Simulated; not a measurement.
# C4H10Cl2InN at 11 levels of theory: results, times and hardware

C4H10Cl2InN (SMILES CC[N](CC)[In]([Cl])[Cl]) has 18 atoms, and is taken here as neutral and with spin multiplicity 1. A run at the CCSD(T)/def2-TZVPP level (429 basis functions) took 27 s, on one NVIDIA H100 GPU and 4 threads of an AMD EPYC 7R13 (Zen 3). Every run below took under a minute.

Neighbour distances include: In–Cl 2.31 to 2.33 Å, In–N 2.04 Å, C–N 1.44 Å, C–C 1.51 Å. Single points, computed with an electronic-structure code. Settings: core potential. Each run used one NVIDIA H100 GPU and 4 threads of an AMD EPYC 7R13 (Zen 3).

| Method | Basis | Energy (hartree) | Correlation energy (hartree) | HOMO–LUMO gap (eV) | Dipole (D) | Wall time | Notes |
| --- | --- | --- | --- | --- | --- | --- | --- |
| LDA | def2-TZVPP (429 functions) | −1318.71160 | – | 2.52 | – | 7.5 s |  |
| revPBE-D4 | def2-TZVPP (429 functions) | −1323.80122 | – | 2.75 | – | 9.5 s |  |
| B97M-V | def2-TZVPP (429 functions) | −1323.70889 | – | 3.18 | – | 9.5 s |  |
| r²SCAN-D4 | def2-TZVPP (429 functions) | −1323.83304 | – | 3.11 | 3.89 | 9.6 s | also forces |
| HSE06-D4 | def2-TZVPP (429 functions) | −1323.36846 | – | 4.07 | – | 13 s |  |
| PBE0-D4 | def2-TZVPP (429 functions) | −1323.39873 | – | 4.83 | – | 7.5 s |  |
| r²SCAN0-D4 | def2-TZVPP (429 functions) | −1323.77359 | – | 5.12 | – | 8.5 s |  |
| PBE-QIDH | def2-TZVPP (429 functions) | −1322.98920 | – | – | – | 9.5 s | 19 frozen orbitals |
| MP2 | def2-QZVPP (807 functions) | −1322.05941 | −1.86006 | – | – | 9.5 s | 19 frozen orbitals |
| RPA@PBE | def2-TZVPP (429 functions) | −1322.58077 | −2.52030 | – | – | 20 s | 19 frozen orbitals |
| CCSD(T) | def2-TZVPP (429 functions) | −1321.86922 | −1.70703 | – | – | 27 s | 19 frozen orbitals |

No ratio to LDA/def2-TZVPP is drawn for the higher levels, because of different settings or a GPU on a shared host. A busy host probably lengthened several of these runs.

The CCSD(T)/def2-TZVPP run was launched with `dft run in.yaml --threads 4 --pin off --events-out ev --progress --plain --max-ram 66560MiB --backend cuda --devices 0, --max-vram 37GiB`.

Each time is the wall time of a single run on a shared host, where other jobs can slow it. Other jobs may have used the GPU too. The times of the program are those of a development build of December 2026. Unless noted, its times include a search for a lower state from other starts. The results hold for the settings shown, and need not be converged.
